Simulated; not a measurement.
# How long does PBE-QIDH take for CH26Sn15?

CH26Sn15 has 42 atoms, and is taken here with a charge of −1 and with spin multiplicity 2. A run at the PBE-QIDH/def2-SVP level (534 basis functions) finished in 20 s, on one NVIDIA H100 GPU and 2 threads of an AMD EPYC 7R13 (Zen 3), building on an earlier run. Every run below took under a minute.

Neighbour distances: Sn–Sn 2.81 to 2.83 Å, Sn–C 2.19 Å, Sn–H 1.73 to 1.74 Å, C–H 1.11 Å. Single points, run with an electronic-structure code. Settings: def2-SVP (534 functions); unrestricted; no search from other starts; density fitting; core potential. Each one ran with one NVIDIA H100 GPU and 2 threads of an AMD EPYC 7R13 (Zen 3).

| Method | Energy (hartree) | Wall time | Notes |
| --- | --- | --- | --- |
| PBE-D4 | −3268.36268 | 7.0 s | started from an earlier run |
| PBE0-D4 | −3268.54985 | 13 s |  |
| PBE-QIDH | −3264.32254 | 20 s | 61 frozen orbitals; started from an earlier run |

No ratio to PBE-D4 is drawn for PBE0-D4 or PBE-QIDH, because of different settings or a start from an earlier run.

The PBE-QIDH run was launched with `dft run in.yaml --threads 2 --pin off --events-out ev --progress --plain --max-ram 20480MiB --backend cuda --devices 0, --max-vram 18GiB`.

Times are wall-clock times, each measured once on a host shared with other jobs, which makes it rough. Other jobs may have used the GPU too. The times of the program are those of a development build of December 2026. Results belong to these settings; their convergence is not shown here.
